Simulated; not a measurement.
What revPBE and BHLYP cost for BSiNH6OCl2

BSiNH6OCl2 has 12 atoms, and is taken here as neutral and with spin multiplicity 1. A geometry optimisation at the BHLYP-D4/6-31G* level (114 basis functions) took 54 s, on 4 threads of an Arm Neoverse V1. Every run below took under a minute.

Neighbour distances at the start include: B–Cl 1.75 to 1.83 Å, Si–N 1.73 Å, B–O 1.33 Å, Si–H 1.48 to 1.49 Å. No bond of normal length joins BHOCl2 and SiNH5, which come within 2.48 Å. Geometry optimisation, computed with an electronic-structure code. Settings: 6-31G* (114 functions). BHLYP-D4 took 54 s on 4 threads of an Arm Neoverse V1. Result: energy −1368.37400 hartree, dipole 5.34 D.

Neighbour distances at the start include: B–Cl 1.78 to 1.79 Å, Si–N 1.76 Å, B–O 1.39 Å, Si–H 1.51 Å. No bond of normal length joins BHOCl2 and SiNH5, which come within 2.21 Å. Geometry optimisation, run with an electronic-structure code. Settings: def2-SVP (126 functions). revPBE took 23 s on 4 threads of an Arm Neoverse V2. Result: energy −1367.69980 hartree, dipole 1.57 D.

The BHLYP-D4/6-31G* run was launched with:
    dft run input.yaml --threads 4 --pin off --max-ram 5120MiB --backend cpu --events-out ev --progress --plain --runs-dir out

Each time is the wall time of a single run on a shared host, where other jobs can slow it. The times of the program are those of a development build of December 2026. Unless noted, its times include a search for a lower state from other starts. The results hold for the settings shown, and need not be converged.
